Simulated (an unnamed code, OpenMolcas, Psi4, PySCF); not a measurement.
# Timings for CH2NSn: PBE, CCSD(T) and more

CH2NSn (SMILES N#[C][SnH2]) has 5 atoms, and is taken here as neutral and with spin multiplicity 2. A run at the CCSD(T)/def2-SVPD level (88 basis functions) finished in 74 s in the unnamed code, on 1 thread of an Arm Neoverse V2.

Neighbour distances: Sn–C 2.12 Å, C–N 1.15 Å, Sn–H 1.71 Å. Single points, run with the unnamed code. Settings: def2-SVPD (88 functions); unrestricted; core potential. Each one ran with 1 thread of an Arm Neoverse V2.

| Method | Energy (hartree) | Correlation energy (hartree) | Wall time | Notes |
| --- | --- | --- | --- | --- |
| PBE | −308.09863 | – | 7.8 s |  |
| revPBE | −308.24169 | – | 7.8 s |  |
| r²SCAN | −308.23957 | – | 19 s |  |
| HF | −306.70920 | – | 5.7 s |  |
| B3LYP | −308.29151 | – | 11 s |  |
| PBE0 | −308.10802 | – | 11 s |  |
| ωB97M-V | −308.13584 | – | 77 s |  |
| B2PLYP | −307.85709 | – | 13 s | 6 frozen orbitals |
| MP2 | −307.10004 | −0.39084 | 5.1 s | 6 frozen orbitals |
| RPA@PBE | −307.31111 | −0.63997 | 15 s | 6 frozen orbitals |
| CCSD(T) | −307.14168 | −0.43247 | 74 s | 6 frozen orbitals |

No ratio to PBE is drawn for the higher levels, because of different settings or searches for a lower state. MP2 gives 90 % of the correlation energy of CCSD(T).

The geometry is the same as above. Single points, run with Psi4 1.11. Settings: unrestricted.

| Method | Basis | Energy (hartree) | Correlation energy (hartree) | Dipole (D) | Hardware | Notes |
| --- | --- | --- | --- | --- | --- | --- |
| SVWN5 | def2-SVPD (88 functions) | −307.07045 | – | 4.27 | 1 thread, AMD EPYC 7R43 (Zen 3) | core potential; also forces |
| M06-L | def2-SVPD (88 functions) | −308.35648 | – | 4.39 | 1 thread, AMD EPYC 7R43 (Zen 3) | core potential; also forces |
| HF | def2-SVPD (88 functions) | −306.70920 | – | 4.55 | 1 thread, AMD EPYC 7R43 (Zen 3) | core potential; also forces |
| BHLYP | def2-SVPD (88 functions) | −308.08887 | – | 4.47 | 1 thread, AMD EPYC 7R43 (Zen 3) | core potential; also forces |
| B2PLYP | def2-SVPD (88 functions) | −307.85711 | – | – | 1 thread, AMD EPYC 7R43 (Zen 3) | 6 frozen orbitals; core potential; density fitting for correlation |
| MP2 | def2-SVPD (88 functions) | −307.10004 | −0.39084 | – | 1 thread, AMD EPYC 7R43 (Zen 3) | 6 frozen orbitals; core potential |
| MP3 | def2-SVPD (88 functions) | −307.11167 | −0.40247 | – | 1 thread, Intel Xeon 6975P-C (Granite Rapids) | 6 frozen orbitals; core potential |
| CCSD | STO-3G (39 functions) | −6055.77035 | −0.19325 | – | 1 thread, AMD EPYC 7B13 (Zen 3) | 20 frozen orbitals |

The geometry is the same as above. Single points, computed with PySCF 2.14.0. Settings: unrestricted.

| Method | Basis | Energy (hartree) | Correlation energy (hartree) | Dipole (D) | Hardware | Notes |
| --- | --- | --- | --- | --- | --- | --- |
| PBE | def2-SVPD (88 functions) | −308.09863 | – | 4.15 | 1 thread, Arm Neoverse V1 | core potential |
| r²SCAN | def2-SVPD (88 functions) | −308.23956 | – | 4.29 | 1 thread, Arm Neoverse V1 | core potential |
| B3LYP | def2-SVPD (88 functions) | −308.29151 | – | 4.32 | 1 thread, Arm Neoverse V1 | core potential |
| B2PLYP | def2-SVPD (88 functions) | −307.85709 | – | – | 1 thread, Arm Neoverse V1 | 6 frozen orbitals; core potential |
| MP2 | DZVP (68 functions) | −6115.94431 | −0.34885 | – | 1 thread, AMD EPYC 7R43 (Zen 3) |  |
| CCSD(T) | def2-SVPD (88 functions) | −307.14168 | −0.43247 | – | 1 thread, Arm Neoverse V1 | 6 frozen orbitals; core potential |

The geometry is the same as above. Single points, run with OpenMolcas 26.06. Settings: def2-SVPD (88 functions); core potential. Hardware for each run: 1 thread of an Intel Xeon 6975P-C (Granite Rapids).

| Method | Energy (hartree) | Dipole (D) | Notes |
| --- | --- | --- | --- |
| PBE | −308.09863 | 4.15 | unrestricted; also forces |
| r²SCAN | −308.23949 | 4.29 | unrestricted |
| HF | −306.70920 | 4.55 | unrestricted; also forces |
| B3LYP | −308.29150 | 4.32 | unrestricted; also forces |
| CCSD(T) | −307.14168 | – | 6 frozen orbitals; restricted open-shell |

The CCSD(T)/def2-SVPD (unnamed code) run was launched with `dft run input.yaml --threads 1 --pin off --max-ram 3480MiB --events-out events.jsonl --progress --plain --runs-dir runs`.

Times are wall-clock times, each measured once on a host shared with other jobs, which makes it rough. The unnamed code was a development build of December 2026, and later builds may differ in speed. Unless noted, its times include a search for a lower state from other starts. Results belong to these settings; their convergence is not shown here.
